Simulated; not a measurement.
# BaCu: results and run times by method

The system is a crystal of composition BaCu. A run at the HSE06 level (2 atoms, 6×6×6 k mesh) finished in 45 s, on 2 threads of an Arm Neoverse V2.

Cell: 2 atoms, space group Pm-3m, edges of 3.955 Å, angles of 90°, 30.94 Å³ per atom. Single points with forces and stress, computed with an electronic-structure code. Settings: no spin polarisation. Each one ran with 2 threads of an Arm Neoverse V2.

| Method | Basis | k mesh | Gap (eV) | Pressure (GPa) | Wall time | Notes |
| --- | --- | --- | --- | --- | --- | --- |
| PBE | PAW, 420 eV | 8×8×8 | none | 0.0 | 1.4 s |  |
| r²SCAN | PAW, 500 eV | 8×8×8 | none | −0.5 | 4.3 s | also populations and fields on a grid |
| HSE06 | PAW, 420 eV | 6×6×6 | none | 0.2 | 45 s | also populations and fields on a grid |

No ratio to PBE is drawn for r²SCAN or HSE06, since the runs differ in settings.

Starting cell: 2 atoms, space group Pm-3m, edges of 3.821 Å, angles of 90°, 27.89 Å³ per atom. Relaxation of cell and atoms, run with an electronic-structure code. Further output: fields on a grid. Settings: plane waves to 500 eV with PAW; a 12×12×12 k mesh; no spin polarisation. r²SCAN took 56 s on 1 thread of an Intel Xeon at 2.7 GHz. Result: relaxed volume 29.98 Å³/atom, no gap.

The HSE06 run was launched with `dft run input.yaml --threads 2 --pin off --max-ram 2662MiB --backend cpu --events-out ev --progress --plain --runs-dir out`.

Each time is the wall time of a single run on a shared host, where other jobs can slow it. The times of the program are those of a development build of December 2026. Results belong to these settings; their convergence is not shown here.
